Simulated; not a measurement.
# How long does PBE0 take for C3H6Be?

C3H6Be has 10 atoms, and is taken here with a charge of −1 and with spin multiplicity 2. A run at the PBE0-D4/def2-TZVPD level (187 basis functions) needed 32 s, on 4 threads of an Intel Xeon at 2.5 GHz, building on an earlier run. Every run below took under a minute.

Neighbour distances: C–C 1.34 Å, Be–C 1.68 Å, C–H 1.09 to 1.10 Å. Single points, computed with an electronic-structure code. Settings: def2-TZVPD (187 functions); unrestricted; no search from other starts; started from an earlier run. Hardware for each run: 4 threads of an Intel Xeon at 2.5 GHz.

| Method | Energy (hartree) | Wall time |
| --- | --- | --- |
| PBE-D4 | −132.47046 | 24 s |
| r²SCAN-D4 | −132.57823 | 52 s |
| PBE0-D4 | −132.48985 | 32 s |

No ratio to PBE-D4 is drawn for r²SCAN-D4 or PBE0-D4, because of a start from an earlier run. The highest filled level lies above zero in at least one run, where the extra charge is then held only by the finite basis.

The PBE0-D4 run was launched with `dft run in.yaml --threads 4 --pin off --events-out ev --progress --plain --max-ram 3916MiB`.

Each time is the wall time of a single run on a host shared with other jobs, which makes it rough. The times of the program are those of a development build of December 2026. The results hold for the settings shown, and need not be converged.
